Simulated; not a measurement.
The cost of calculations on CHO2S

CHO2S (SMILES OC1=[S+]O1) has 5 atoms, and is taken here with a charge of +1 and with spin multiplicity 1. A run at the CCSD(T)/def2-TZVPP level (149 basis functions) needed 53 s, on 1 thread of an Intel Xeon at 2.5 GHz (Skylake/Cascade Lake). Every run below took under a minute.

Neighbour distances: S–O 1.82 Å, C–S 1.67 Å, C–O 1.24 to 1.28 Å, O–H 0.99 Å. Single points, run with an electronic-structure code. Each run used 1 thread of an Intel Xeon at 2.5 GHz (Skylake/Cascade Lake).

Method     Basis                    Energy (hartree)  Wall time  Notes
r²SCAN-D4  def2-SVP (65 functions)  −586.55843        2.3 s      no search from other starts
HF         STO-3G (25 functions)    −578.52858        0.50 s

No ratio is drawn from the two times, since the runs differ in settings.

Another geometry was used too. Neighbour distances: S–O 1.94 Å, C–S 1.69 Å, C–O 1.26 Å, O–H 0.99 Å. Single point, run with an electronic-structure code. Settings: def2-TZVPP (149 functions). CCSD(T) (8 frozen orbitals) took 53 s on 1 thread of an Intel Xeon at 2.5 GHz (Skylake/Cascade Lake). Result: energy −586.24272 hartree, correlation energy −0.82907 hartree.

The CCSD(T)/def2-TZVPP run was launched with:
    dft run input.yaml --threads 1 --pin off --max-ram 2610MiB --events-out events.jsonl --progress --plain --runs-dir runs

Times are wall-clock times, each measured once on a host shared with other jobs, which makes it rough. The times of the program are those of a development build of December 2026. Unless noted, its times include a search for a lower state from other starts. Results belong to these settings; their convergence is not shown here.
